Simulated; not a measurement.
# BiPoI: results and run times by method

The system is a crystal of composition BiPoI. A run at the HSE06 level (3 atoms, 4×4×4 k mesh) took 1.7 min, on 2 threads of an Intel Xeon 6975P-C (Granite Rapids). Every run below took under five minutes.

Cell: 3 atoms, space group P3m1, edges of 4.497, 4.497 and 7.325 Å, angles of 90°, 90° and 120°, 42.76 Å³ per atom. Single points with forces, stress, populations and fields on a grid, computed with an electronic-structure code. Settings: plane waves to 600 eV with PAW; no spin polarisation. Each run used 2 threads of an Intel Xeon 6975P-C (Granite Rapids).
- PBE (6×6×4 mesh; also bands on a path, DOS and Bader charges): 32 s; gap 0.96 eV, pressure −0.1 GPa, largest force 0.001 eV/Å
- r²SCAN (6×6×4 mesh): 9.0 s; gap 1.19 eV, pressure −0.8 GPa, largest force 0.130 eV/Å
- HSE06 (4×4×4 mesh): 1.7 min; gap 1.38 eV, pressure −1.2 GPa, largest force 0.312 eV/Å

No ratio to PBE is drawn for r²SCAN or HSE06, since the runs differ in settings. The gap is 0.23 eV wider with r²SCAN than with PBE.

The HSE06 run was launched with `dft run input.yaml --threads 2 --pin off --max-ram 3072MiB --backend cpu --events-out ev --progress --plain --runs-dir out`.

Each time is the wall time of a single run on a host shared with other jobs, which makes it rough. The program was a development build of December 2026, and later builds may differ in speed. Gaps are read on the k mesh, which can miss the band edges. Results belong to these settings; their convergence is not shown here.
